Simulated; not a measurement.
# What PBE and CCSD(T) cost for Y5

Y5 has 5 atoms, and is taken here with a charge of −1 and with spin multiplicity 1. A run at the CCSD(T)/def2-SVPD level (170 basis functions) needed 5.6 min, on 4 threads of an Arm Neoverse V1, building on an earlier run. Every run below took under ten minutes.

Neighbour distances: Y–Y 3.06 to 3.47 Å. Single points, run with an electronic-structure code. Settings: no search from other starts. Hardware for each run: 4 threads of an Arm Neoverse V1.

| Method | Basis | Energy (hartree) | Correlation energy (hartree) | HOMO–LUMO gap (eV) | Wall time | Notes |
| --- | --- | --- | --- | --- | --- | --- |
| PBE-D4 | def2-TZVPD (200 functions) | −191.52104 | – | 0.09 | 7.5 s | core potential; started from an earlier run; also forces |
| r²SCAN-D4 | def2-TZVPD (200 functions) | −191.51710 | – | 0.16 | 29 s | core potential; started from an earlier run |
| HF | STO-3G (135 functions) | −16486.93496 | – | 4.96 | 9.5 s |  |
| CAM-B3LYP-D4 | def2-TZVPD (200 functions) | −191.18512 | – | 2.69 | 21 s | core potential; started from an earlier run |
| PBE0-D4 | def2-TZVPD (200 functions) | −191.40256 | – | 1.12 | 19 s | core potential; started from an earlier run |
| r²SCAN0-D4 | def2-TZVPD (200 functions) | −191.36033 | – | 1.13 | 37 s | core potential; started from an earlier run |
| B2PLYP | def2-TZVPD (200 functions) | −191.03766 | – | – | 15 s | no frozen orbitals; core potential; started from an earlier run |
| MP2 | def2-TZVPD (200 functions) | −190.52399 | −1.35378 | – | 27 s | no frozen orbitals; core potential; started from an earlier run |
| CCSD(T) | def2-SVPD (170 functions) | −190.24449 | −1.12477 | – | 5.6 min | no frozen orbitals; core potential; started from an earlier run |

No ratio to PBE-D4/def2-TZVPD is drawn for the higher levels, since the runs differ in settings. The highest filled level lies above zero in at least one run, where the extra charge is then held only by the finite basis. The T1 diagnostic reaches 0.054, so coupled cluster is less dependable here than usual.

The CCSD(T)/def2-SVPD run was launched with `dft run in.yaml --threads 4 --pin off --events-out ev --progress --plain --max-ram 4787MiB`.

Each time is the wall time of a single run on a shared host, where other jobs can slow it. The times of the program are those of a development build of December 2026. Results belong to these settings; their convergence is not shown here.
